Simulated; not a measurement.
PbS3: results and run times by method

PbS3 has 4 atoms, and is taken here with a charge of −1 and with spin multiplicity 2. A run at the CCSD(T)/def2-SVPD level (113 basis functions) finished in 14 s, on 4 threads of an Arm Neoverse V2, building on an earlier run. Every run below took under a minute.

Neighbour distances: Pb–S 2.39 to 2.47 Å. Single points, computed with an electronic-structure code. Settings: unrestricted; no search from other starts; core potential; started from an earlier run. Hardware for each run: 4 threads of an Arm Neoverse V2.

Method     Basis                       Energy (hartree)  Correlation energy (hartree)  Wall time  Notes
PBE-D4     def2-TZVPD (194 functions)  −1387.13132       –                             4.1 s      also forces
r²SCAN-D4  def2-TZVPD (194 functions)  −1387.60498       –                             10 s
B3LYP-D4   def2-TZVPD (194 functions)  −1387.71931       –                             7.0 s
LC-ωPBE    def2-TZVPD (194 functions)  −1387.23533       –                             14 s
PBE0-D4    def2-TZVPD (194 functions)  −1387.17469       –                             7.0 s
CCSD(T)    def2-SVPD (113 functions)   −1384.71135       −0.57631                      14 s       19 frozen orbitals

No ratio to PBE-D4/def2-TZVPD is drawn for the higher levels, since the runs differ in settings.

The CCSD(T)/def2-SVPD run was launched with:
    dft run in.yaml --threads 4 --pin off --events-out ev --progress --plain --max-ram 4787MiB

Each time is the wall time of a single run on a shared host, where other jobs can slow it. The program was a development build of December 2026, and later builds may differ in speed. Results belong to these settings; their convergence is not shown here.
